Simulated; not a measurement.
What PBE and CCSD(T) cost for C2H3NO

C2H3NO has 7 atoms, and is taken here with a charge of +1 and with spin multiplicity 2. A run at the CCSD(T)/def2-TZVPP level (166 basis functions) took 57 s, on 2 threads of an Intel Xeon Platinum 8581C (Emerald Rapids). Every run below took under a minute.

Neighbour distances: C–O 1.28 to 1.44 Å, C–N 1.15 Å, C–H 1.09 Å. Single points, run with an electronic-structure code. Settings: unrestricted. Each run used 2 threads of an Intel Xeon Platinum 8581C (Emerald Rapids).

Method     Basis                       Energy (hartree)  Correlation energy (hartree)  Wall time  Notes
PBE-D4     def2-TZVPP (166 functions)  −207.38723        –                             1.9 s
r²SCAN-D4  def2-TZVPP (166 functions)  −207.50876        –                             3.2 s
B3LYP-D4   def2-TZVPP (166 functions)  −207.62661        –                             2.2 s
PBE0-D4    def2-TZVPP (166 functions)  −207.38091        –                             2.1 s
ωB97M-V    def2-TZVPP (166 functions)  −207.54504        –                             10 s
B2PLYP     def2-TZVPP (166 functions)  −207.45921        –                             3.9 s      4 frozen orbitals
MP2        def2-QZVPP (318 functions)  −207.20367        −0.73235                      36 s       4 frozen orbitals
CCSD(T)    def2-TZVPP (166 functions)  −207.20987        −0.74757                      57 s       4 frozen orbitals

No ratio to PBE-D4/def2-TZVPP is drawn for the higher levels, because of different settings or searches for a lower state.

The CCSD(T)/def2-TZVPP run was launched with:
    dft run in.yaml --threads 2 --pin off --events-out ev --progress --plain --max-ram 4352MiB

Each time is the wall time of a single run on a shared host, where other jobs can slow it. The program was a development build of December 2026, and later builds may differ in speed. Unless noted, its times include a search for a lower state from other starts. Results belong to these settings; their convergence is not shown here.
